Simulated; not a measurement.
# The cost of calculations on BGeCl

BGeCl has 3 atoms, and is taken here with a charge of +1 and with spin multiplicity 2. A run at the full CI/STO-3G level (32 basis functions) finished in 13 s, on 1 thread of an AMD EPYC. Every run below took under five minutes.

Neighbour distances: B–Ge 1.95 Å, B–Cl 1.69 Å. Single points, computed with an electronic-structure code. Each one ran with 1 thread of an AMD EPYC.

| Method | Basis | Energy (hartree) | Correlation energy (hartree) | Wall time | Notes |
| --- | --- | --- | --- | --- | --- |
| LDA | cc-pVDZ (59 functions) | −2556.74846 | – | 5.5 s | unrestricted |
| PBE | cc-pVDZ (59 functions) | −2561.14426 | – | 7.0 s | unrestricted |
| r²SCAN | cc-pVDZ (59 functions) | −2561.61966 | – | 16 s | unrestricted |
| HF | cc-pVDZ (59 functions) | −2559.21984 | – | 12 s | unrestricted |
| B3LYP | cc-pVDZ (59 functions) | −2561.74678 | – | 9.5 s | unrestricted |
| PBE0 | cc-pVDZ (59 functions) | −2561.23374 | – | 7.0 s | unrestricted |
| ωB97M-V | cc-pVDZ (59 functions) | −2561.54368 | – | 21 s | unrestricted |
| B2PLYP | cc-pVDZ (59 functions) | −2561.09698 | – | 13 s | 20 frozen orbitals; unrestricted |
| MP2 | cc-pVDZ (59 functions) | −2559.48180 | −0.26438 | 16 s | 15 frozen orbitals; restricted open-shell; also forces |
| RPA@PBE | cc-pVDZ (59 functions) | −2559.62909 | −0.44384 | 11 s | 20 frozen orbitals; unrestricted |
| CCSD(T) | cc-pVDZ (59 functions) | −2559.50972 | −0.29230 | 18 s | 20 frozen orbitals; restricted open-shell |
| CCSDT(Q) | cc-pVDZ (59 functions) | −2559.51162 | −0.29421 | 1.9 min | 20 frozen orbitals; restricted open-shell |
| full CI | STO-3G (32 functions) | −2530.52720 | – | 13 s | 20 frozen orbitals; restricted open-shell |

No ratio to PBE/cc-pVDZ is drawn for the higher levels, because of different settings or searches for a lower state. CCSDT(Q)/cc-pVDZ lies 1.90 millihartree below CCSD(T)/cc-pVDZ.

The full CI/STO-3G run was launched with `dft run in.yaml --threads 1 --pin off --events-out ev --progress --plain --max-ram 2393MiB`.

Times are wall-clock times, each measured once on a shared host, where other jobs can slow it. The program was a development build of December 2026, and later builds may differ in speed. Unless noted, its times include a search for a lower state from other starts. Results belong to these settings; their convergence is not shown here.
